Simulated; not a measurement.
Timings for GaBiO2: PBE and r²SCAN

The system is a crystal of composition GaBiO2. A run at the r²SCAN level (4 atoms, 12×12×6 k mesh) took 35 s, on 1 thread of an AMD EPYC 7R43 (Zen 3). Every run below took under five minutes.

Cell: 4 atoms, space group P3m1, edges of 3.291, 3.291 and 7.009 Å, angles of 90°, 90° and 120°, 16.43 Å³ per atom. Single points with forces and stress, run with an electronic-structure code. Settings: a 12×12×6 k mesh; no spin polarisation. Each one ran with 1 thread of an AMD EPYC 7R43 (Zen 3).

Method  Basis        Gap (eV)  Pressure (GPa)  Largest force (eV/Å)  Wall time  Notes
PBE     PAW, 420 eV  none      0.0             0.003                 96 s       also bands on a path, DOS, Bader charges and populations
r²SCAN  PAW, 500 eV  none      −4.2            0.465                 35 s

No ratio is drawn from the two times, since the runs differ in settings.

The r²SCAN run was launched with:
    dft run input.yaml --threads 1 --pin off --max-ram 2560MiB --backend cpu --events-out ev --progress --plain --runs-dir out

Times are wall-clock times, each measured once on a shared host, where other jobs can slow it. The program was a development build of December 2026, and later builds may differ in speed. The results hold for the settings shown, and need not be converged.
